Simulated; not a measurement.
# Timings for CH2AlBCuI: r²SCAN, CCSD(T) and more

CH2AlBCuI has 7 atoms, and is taken here as neutral and with spin multiplicity 1. A run at the CCSD(T)/def2-SVP level (113 basis functions) needed 28 s, on 2 threads of an Arm Neoverse V1. Every run below took under a minute.

Neighbour distances include: Cu–I 2.62 Å, Al–I 2.65 Å, Cu–Al 2.61 Å, Cu–C 1.98 Å. Single points, run with an electronic-structure code. Settings: core potential. Each one ran with 2 threads of an Arm Neoverse V1.
- PBE0 (def2-TZVPD, 242 functions; also forces): 15 s; energy −2244.45658 hartree, HOMO–LUMO gap 4.69 eV, dipole 1.63 D
- MP2 (def2-TZVPP, 246 functions; 16 frozen orbitals): 11 s; energy −2242.98986 hartree, correlation energy −1.71096 hartree
- CCSD(T) (def2-SVP, 113 functions; 16 frozen orbitals): 28 s; energy −2241.70118 hartree, correlation energy −0.81452 hartree

No ratio to PBE0/def2-TZVPD is drawn for MP2/def2-TZVPP or CCSD(T)/def2-SVP, since the runs differ in settings.

Another geometry was used too. Neighbour distances include: Cu–I 2.63 Å, Al–I 2.68 Å, Cu–Al 2.63 Å, Cu–C 2.06 Å. Single point, computed with an electronic-structure code. Settings: def2-SVP (113 functions); no search from other starts; core potential. r²SCAN-D4 took 3.3 s on 2 threads of an Arm Neoverse V1. Result: energy −2244.52007 hartree.

The CCSD(T)/def2-SVP run was launched with `dft run input.yaml --threads 2 --pin off --max-ram 4350MiB --events-out events.jsonl --progress --plain --runs-dir runs`.

Each time is the wall time of a single run on a shared host, where other jobs can slow it. The program was a development build of December 2026, and later builds may differ in speed. Unless noted, its times include a search for a lower state from other starts. Results belong to these settings; their convergence is not shown here.
